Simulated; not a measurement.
# Timings for AsHO: PBE, CCSD(T) and more

AsHO has 3 atoms, and is taken here as neutral and with spin multiplicity 5, which need not be its ground state. A run at the CCSD(T)/def2-QZVPP level (176 basis functions) took 30 min, on 1 thread of an Arm Neoverse V1.

Neighbour distances: As–O 1.78 Å, O–H 0.96 Å. Single points, run with an electronic-structure code. Settings: def2-QZVPP (176 functions). Each one ran with 1 thread of an Arm Neoverse V1.

| Method | Energy (hartree) | Correlation energy (hartree) | Wall time | Notes |
| --- | --- | --- | --- | --- |
| BLYP | −2311.55368 | – | 19 s | unrestricted |
| PBE | −2311.10312 | – | 18 s | unrestricted |
| B97M-V | −2311.06968 | – | 63 s | unrestricted |
| r²SCAN | −2311.46883 | – | 35 s | unrestricted |
| HF | −2309.51068 | – | 22 s | unrestricted |
| B3LYP | −2311.55034 | – | 17 s | unrestricted |
| PBE0 | −2311.16194 | – | 17 s | unrestricted |
| ωB97M-V | −2311.35640 | – | 51 s | unrestricted |
| B2PLYP | −2311.05262 | – | 27 s | 15 frozen orbitals; unrestricted |
| CCSD(T) | −2309.86925 | −0.37023 | 30 min | 15 frozen orbitals; restricted open-shell |

No ratio to PBE is drawn for the higher levels, because of different settings or searches for a lower state.

The CCSD(T) run was launched with `dft run in.yaml --threads 1 --pin off --events-out ev --progress --plain --max-ram 2393MiB`.

Each time is the wall time of a single run on a host shared with other jobs, which makes it rough. The program was a development build of December 2026, and later builds may differ in speed. Unless noted, its times include a search for a lower state from other starts. The results hold for the settings shown, and need not be converged.
